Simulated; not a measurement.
# Timings for BGeNH5OCl: HF and r²SCAN

BGeNH5OCl (SMILES B[NH][GeH]([OH])[Cl]) has 10 atoms, and is taken here as neutral and with spin multiplicity 1. A run at the r²SCAN-D4/def2-SVP level (117 basis functions) finished in 2.6 s, on 2 threads of an Intel Xeon Platinum 8259CL (Cascade Lake).

Neighbour distances include: Ge–Cl 2.11 Å, Ge–O 1.74 Å, Ge–N 1.82 Å, B–N 1.39 Å. Single points, run with an electronic-structure code. Each run used 2 threads of an Intel Xeon Platinum 8259CL (Cascade Lake).
- r²SCAN-D4 (def2-SVP, 117 functions; no search from other starts): 2.6 s; energy −2694.49932 hartree, HOMO–LUMO gap 6.98 eV
- HF (STO-3G, 47 functions): 0.40 s; energy −2661.34488 hartree

No ratio is drawn from the two times, since the runs differ in settings.

The r²SCAN-D4/def2-SVP run was launched with `dft run input.yaml --threads 2 --pin off --max-ram 4350MiB --events-out events.jsonl --progress --plain --runs-dir runs`.

Each time is the wall time of a single run on a shared host, where other jobs can slow it. The program was a development build of December 2026, and later builds may differ in speed. Unless noted, its times include a search for a lower state from other starts. Results belong to these settings; their convergence is not shown here.
